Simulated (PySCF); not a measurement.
# C5H9NSi at 2 levels of theory: results, times and hardware

C5H9NSi (SMILES [H]N=CC1C=CC[SiH2]1) has 16 atoms, and is taken here as neutral and with spin multiplicity 1. An NMR calculation at the PBE0/pcSseg-1 level (171 basis functions) took 39 s in PySCF, on 1 thread of an Arm Neoverse N1.

Neighbour distances include: Si–C 1.90 to 1.92 Å, C–N 1.27 Å, C–C 1.34 to 1.51 Å, Si–H 1.49 Å. NMR calculations, run with PySCF 2.14.0 (with in-house routines). Settings: pcSseg-1 (171 functions); density fitting. Each one ran with 1 thread of an Arm Neoverse N1.

| Method | Mean C shielding (ppm) | Mean H shielding (ppm) | HOMO–LUMO gap (eV) | Wall time | Notes |
| --- | --- | --- | --- | --- | --- |
| PBE0 | 79.1 | 26.23 | 7.34 | 39 s | continuum solvent, chloroform; also field gradients |
| ωB97X-D | 80.6 | 26.46 | 10.95 | 43 s |  |

No ratio is drawn from the two times, since the runs differ in settings.

Times are wall-clock times, each measured once on a host shared with other jobs, which makes it rough. The results hold for the settings shown, and need not be converged.
